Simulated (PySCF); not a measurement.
# The cost of calculations on C9H10O2S

C9H10O2S (SMILES CSc1cccc(OC(C)=O)c1) has 22 atoms, and is taken here as neutral and with spin multiplicity 1. A run at the LC-ωPBE/6-31G* level (192 basis functions) took 32 s in PySCF, on 1 thread of an Intel Xeon Platinum 8581C (Emerald Rapids). Every run below took under a minute.

Neighbour distances: C–S 1.76 to 1.82 Å, C–O 1.20 to 1.39 Å, C–C 1.38 to 1.51 Å, C–H 1.08 to 1.09 Å. Single points, computed with PySCF 2.14.0 (with in-house routines). Settings: 6-31G* (192 functions); density fitting. Each run used 1 thread of an Intel Xeon Platinum 8581C (Emerald Rapids).
- BP86: 31 s; energy −897.62796 hartree, HOMO–LUMO gap 3.83 eV, dipole 2.21 D
- LC-ωPBE: 32 s; energy −897.13945 hartree, HOMO–LUMO gap 10.48 eV, dipole 2.43 D

With matching settings and hardware, LC-ωPBE took about 1.1 times as long as BP86.

Times are wall-clock times, each measured once on a host shared with other jobs, which makes it rough. Results belong to these settings; their convergence is not shown here.
